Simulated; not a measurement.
# The cost of calculations on V3Co3Si2

The system is a crystal of composition V3Co3Si2. A relaxation of cell and atoms at the r²SCAN level (8 atoms, 4×4×4 k mesh) finished in 72 s, on 4 threads of an Intel Xeon at 2.7 GHz.

Starting cell: 8 atoms, space group Pmm2, edges of 4.454 Å, angles of 90°, 11.05 Å³ per atom. Relaxations of cell and atoms, run with an electronic-structure code. Settings: a 4×4×4 k mesh; no spin polarisation. Each one ran with 4 threads of an Intel Xeon at 2.7 GHz.
- PBE (plane waves to 420 eV with PAW): 29 s; relaxed volume 11.74 Å³/atom, no gap
- PBEsol (plane waves to 420 eV with PAW): 37 s; relaxed volume 11.34 Å³/atom, no gap
- r²SCAN (plane waves to 500 eV with PAW): 72 s; relaxed volume 11.45 Å³/atom, no gap

No ratio to PBE is drawn for r²SCAN, since the runs differ in settings.

The r²SCAN run was launched with `dft run input.yaml --threads 4 --pin off --max-ram 6144MiB --backend cpu --events-out ev --progress --plain --runs-dir out`.

Times are wall-clock times, each measured once on a shared host, where other jobs can slow it. The program was a development build of December 2026, and later builds may differ in speed. Results belong to these settings; their convergence is not shown here.
